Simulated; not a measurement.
# C4H5N3Si: results and run times by method

C4H5N3Si (SMILES N#Cc1nc([SiH3])c[nH]1) has 13 atoms, and is taken here as neutral and with spin multiplicity 1. A run at the r²SCAN-D4/def2-SVP level (141 basis functions) needed 2.3 s, on 2 threads of an Intel Xeon 6975P-C (Granite Rapids). Every run below took under ten seconds.

Neighbour distances include: Si–C 1.88 Å, C–N 1.15 to 1.37 Å, C–C 1.38 to 1.40 Å, Si–H 1.46 to 1.47 Å. Single points, run with an electronic-structure code. Each run used 2 threads of an Intel Xeon 6975P-C (Granite Rapids).

| Method | Basis | Energy (hartree) | HOMO–LUMO gap (eV) | Wall time | Notes |
| --- | --- | --- | --- | --- | --- |
| r²SCAN-D4 | def2-SVP (141 functions) | −608.62160 | 4.58 | 2.3 s | no search from other starts |
| HF | STO-3G (49 functions) | −599.32063 | – | 0.39 s |  |

No ratio is drawn from the two times, since the runs differ in settings.

The r²SCAN-D4/def2-SVP run was launched with `dft run input.yaml --threads 2 --pin off --max-ram 5220MiB --events-out events.jsonl --progress --plain --runs-dir runs`.

Times are wall-clock times, each measured once on a shared host, where other jobs can slow it. The times of the program are those of a development build of December 2026. Unless noted, its times include a search for a lower state from other starts. Results belong to these settings; their convergence is not shown here.
